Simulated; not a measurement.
# What r²SCAN and HSE06 cost for Cd35S36

The system is a supercell of composition Cd35S36 with a charge of −1 per cell. A run at the HSE06 level (71 atoms, 1×1×1 shifted k mesh) needed 69 s, on one NVIDIA H100 GPU and 4 threads of an AMD EPYC 7R13 (Zen 3).

Cell: 71 atoms, edges of 12.492, 12.492 and 13.535 Å, angles of 90°, 90° and 120°, 25.76 Å³ per atom. Single points with forces, run with an electronic-structure code. Settings: a 1×1×1 shifted k mesh; spin-polarised; total moment held. Each one ran with one NVIDIA H100 GPU and 4 threads of an AMD EPYC 7R13 (Zen 3).
- r²SCAN (plane waves to 500 eV with PAW (an earlier set)): 5.3 s; gap 0.13 eV, largest force 0.095 eV/Å, net moment 1.00 μB
- HSE06 (plane waves to 420 eV with PAW (an earlier set)): 69 s; largest force 0.294 eV/Å

No ratio is drawn from the two times, since the runs differ in settings. At one k point in this cell, the results of HSE06 may be off.

Times are wall-clock times, each measured once on a host shared with other jobs, which makes it rough. Other jobs may have used the GPU too. The program was a development build of December 2026, and later builds may differ in speed. With spin, its times can include a search for a lower state. Gaps lie between the cell's highest filled and lowest empty level on the k mesh. Results belong to these settings; their convergence is not shown here.
